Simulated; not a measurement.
# How long does CCSD(T) take for C5H5NOSe?

C5H5NOSe (SMILES Oc1cc[n+]([Se-])cc1) has 13 atoms, and is taken here as neutral and with spin multiplicity 1. A run at the CCSD(T)/def2-SVP level (155 basis functions) took 67 s, on 4 threads of an Arm Neoverse V1. Every run below took under five minutes.

Neighbour distances include: N–Se 1.89 Å, C–O 1.35 Å, C–N 1.37 Å, C–C 1.39 to 1.41 Å. Single points, computed with an electronic-structure code. Each run used 4 threads of an Arm Neoverse V1.
- MP2 (def2-TZVPP, 335 functions; 16 frozen orbitals): 14 s; energy −2722.98224 hartree, correlation energy −1.48301 hartree
- CCSD(T) (def2-SVP, 155 functions; 16 frozen orbitals): 67 s; energy −2722.13907 hartree, correlation energy −1.30502 hartree

No cost ratio is given, since the runs differ in settings.

Another geometry was used too. Neighbour distances include: N–Se 1.85 Å, C–O 1.35 Å, C–N 1.35 Å, C–C 1.37 to 1.40 Å. Single point, run with an electronic-structure code. Settings: def2-SVP (155 functions); no search from other starts. r²SCAN-D4 took 2.5 s on 4 threads of an Arm Neoverse V1. Result: energy −2724.33390 hartree.

The CCSD(T)/def2-SVP run was launched with `dft run input.yaml --threads 4 --pin off --max-ram 7830MiB --events-out events.jsonl --progress --plain --runs-dir runs`.

Times are wall-clock times, each measured once on a host shared with other jobs, which makes it rough. The program was a development build of December 2026, and later builds may differ in speed. Unless noted, its times include a search for a lower state from other starts. The results hold for the settings shown, and need not be converged.
